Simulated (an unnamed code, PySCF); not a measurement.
Ga2H2Cl2F2 at 3 levels of theory: results, times and hardware

Ga2H2Cl2F2 (SMILES [F][Ga-]1([F])[Cl+][GaH2-][Cl+]1) has 8 atoms, and is taken here as neutral and with spin multiplicity 1. A TDDFT calculation at the PBE0/def2-SVPD level (192 basis functions) finished in PySCF, on 1 thread of an Arm Neoverse V1.

Neighbour distances: Ga–Cl 2.24 to 2.28 Å, Ga–F 1.74 Å, Ga–H 1.55 Å. Single points, computed with the unnamed code. Each run used 2 threads of an Arm Neoverse V2.

Method     Basis                     Energy (hartree)  HOMO–LUMO gap (eV)  Wall time  Notes
r²SCAN-D4  def2-SVP (138 functions)  −4970.11967       6.15                3.3 s      no search from other starts
HF         STO-3G (66 functions)     −4908.33518       –                   0.60 s

No cost ratio is given, since the runs differ in settings.

Neighbour distances: Ga–Cl 2.24 to 2.28 Å, Ga–F 1.74 Å, Ga–H 1.55 Å. TDDFT calculation with polarisability, run with PySCF 2.14.0 (with in-house routines). Settings: def2-SVPD (192 functions); density fitting; PBE0 (8 singlets and 3 triplets). Result: lowest singlet excitation 6.47 eV, HOMO–LUMO gap 7.57 eV.

The r²SCAN-D4/def2-SVP run was launched with:
    dft run input.yaml --threads 2 --pin off --max-ram 6090MiB --events-out events.jsonl --progress --plain --runs-dir runs

Each time is the wall time of a single run on a host shared with other jobs, which makes it rough. The times of the unnamed code are those of a development build of December 2026. Unless noted, its times include a search for a lower state from other starts. The results hold for the settings shown, and need not be converged.
